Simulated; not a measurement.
# How long does PBE0 take for AlSiNH6OCl2?

AlSiNH6OCl2 has 12 atoms, and is taken here as neutral and with spin multiplicity 1. A geometry optimisation at the PBE0-D4/def2-SVP level (130 basis functions) took 59 s, on 4 threads of an Arm Neoverse V1.

Neighbour distances at the start include: Al–Cl 2.09 to 2.19 Å, Si–O 1.68 Å, Al–N 1.75 Å, Si–H 1.49 Å. No bond of normal length joins AlNH2Cl2 and SiH4O, which come within 2.57 Å. Geometry optimisation, run with an electronic-structure code. Settings: def2-SVP (130 functions). PBE0-D4 took 59 s on 4 threads of an Arm Neoverse V1. Result: energy −1584.93302 hartree, dipole 2.36 D.

Neighbour distances at the start include: Al–Cl 2.11 Å, Si–O 1.70 Å, Al–N 1.87 Å, Si–H 1.50 to 1.51 Å. No bond of normal length joins AlNH2Cl2 and SiH4O, which come within 2.25 Å. Geometry optimisation, computed with an electronic-structure code. Settings: def2-SVP (130 functions). revPBE-D4 took 55 s on 4 threads of an Arm Neoverse V1. Result: energy −1585.32817 hartree, dipole 5.98 D.

The PBE0-D4 run was launched with `dft run input.yaml --threads 4 --pin off --max-ram 5120MiB --backend cpu --events-out ev --progress --plain --runs-dir out`.

Each time is the wall time of a single run on a host shared with other jobs, which makes it rough. The times of the program are those of a development build of December 2026. Unless noted, its times include a search for a lower state from other starts. Results belong to these settings; their convergence is not shown here.
